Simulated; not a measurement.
# CH2FGaS: results and run times by method

CH2FGaS has 6 atoms, and is taken here as neutral and with spin multiplicity 1. A run at the r²SCAN-D4/def2-SVP level (88 basis functions) needed 1.6 s, on 2 threads of an Arm Neoverse V1. Every run below took under ten seconds.

Neighbour distances: Ga–S 2.74 Å, Ga–F 1.81 Å, C–S 1.62 Å, C–H 1.08 Å. Single points, computed with an electronic-structure code. Each run used 2 threads of an Arm Neoverse V1.

| Method | Basis | Energy (hartree) | Wall time | Notes |
| --- | --- | --- | --- | --- |
| r²SCAN-D4 | def2-SVP (88 functions) | −2461.62936 | 1.6 s | no search from other starts |
| HF | STO-3G (39 functions) | −2430.53928 | 0.70 s |  |

No ratio is drawn from the two times, since the runs differ in settings.

The r²SCAN-D4/def2-SVP run was launched with `dft run input.yaml --threads 2 --pin off --max-ram 4350MiB --events-out events.jsonl --progress --plain --runs-dir runs`.

Times are wall-clock times, each measured once on a shared host, where other jobs can slow it. The times of the program are those of a development build of December 2026. Unless noted, its times include a search for a lower state from other starts. The results hold for the settings shown, and need not be converged.
